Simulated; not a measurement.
# What r²SCAN and CCSD(T) cost for C4H6Cl2S

C4H6Cl2S (SMILES S=C(CCl)CCCl) has 13 atoms, and is taken here as neutral and with spin multiplicity 1. A run at the CCSD(T)/def2-SVP level (140 basis functions) finished in 25 s, on 4 threads of an Arm Neoverse V1.

Neighbour distances: C–Cl 1.81 to 1.82 Å, C–S 1.63 Å, C–C 1.51 to 1.52 Å, C–H 1.09 to 1.11 Å. Single points, run with an electronic-structure code. Each run used 4 threads of an Arm Neoverse V1.
- MP2 (def2-TZVPP, 334 functions; 19 frozen orbitals): 11 s; energy −1472.78845 hartree, correlation energy −1.22397 hartree
- CCSD(T) (def2-SVP, 140 functions; 19 frozen orbitals): 25 s; energy −1471.99725 hartree, correlation energy −1.05829 hartree

No ratio is drawn from the two times, since the runs differ in settings.

Another geometry was used too. Neighbour distances: C–Cl 1.79 Å, C–S 1.62 Å, C–C 1.49 to 1.52 Å, C–H 1.09 to 1.10 Å. Single point, run with an electronic-structure code. Settings: def2-SVP (140 functions); no search from other starts. r²SCAN-D4 took 2.2 s on 4 threads of an Arm Neoverse V1. Result: energy −1473.90752 hartree.

The CCSD(T)/def2-SVP run was launched with `dft run input.yaml --threads 4 --pin off --max-ram 7830MiB --events-out events.jsonl --progress --plain --runs-dir runs`.

Times are wall-clock times, each measured once on a host shared with other jobs, which makes it rough. The times of the program are those of a development build of December 2026. Unless noted, its times include a search for a lower state from other starts. The results hold for the settings shown, and need not be converged.
